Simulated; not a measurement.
# The cost of calculations on Si8H16O2

Si8H16O2 has 26 atoms, and is taken here as neutral and with spin multiplicity 1. A run at the RPA@PBE/def2-SVP level (252 basis functions) needed 12 s, on 4 threads of an Arm Neoverse V2, building on an earlier run. Every run below took under a minute.

Neighbour distances: Si–Si 2.34 to 2.36 Å, Si–O 1.68 Å, Si–H 1.49 to 1.50 Å, O–H 0.96 to 0.97 Å. Single points, computed with an electronic-structure code. Settings: no search from other starts. Hardware for each run: 4 threads of an Arm Neoverse V2.
- PBE-D4 (def2-SVP, 252 functions; started from an earlier run): 5.5 s; energy −2473.90997 hartree, HOMO–LUMO gap 4.25 eV
- r²SCAN-D4 (def2-TZVP, 454 functions; started from an earlier run; also forces): 26 s; energy −2475.98246 hartree, HOMO–LUMO gap 4.52 eV, dipole 0.64 D
- HF (STO-3G, 98 functions): 0.75 s; energy −2441.96317 hartree, HOMO–LUMO gap 15.93 eV
- PBE0-D4 (def2-SVP, 252 functions; started from an earlier run): 9.0 s; energy −2474.15271 hartree, HOMO–LUMO gap 6.11 eV
- MP2 (def2-SVP, 252 functions; 42 frozen orbitals; started from an earlier run): 9.0 s; energy −2470.88581 hartree, correlation energy −1.15955 hartree
- RPA@PBE (def2-SVP, 252 functions; 42 frozen orbitals; started from an earlier run): 12 s; energy −2471.70833 hartree, correlation energy −2.10035 hartree

No ratio to PBE-D4/def2-SVP is drawn for the higher levels, because of different settings or a start from an earlier run.

The RPA@PBE/def2-SVP run was launched with `dft run in.yaml --threads 4 --pin off --events-out ev --progress --plain --max-ram 6963MiB`.

Each time is the wall time of a single run on a shared host, where other jobs can slow it. The program was a development build of December 2026, and later builds may differ in speed. Results belong to these settings; their convergence is not shown here.
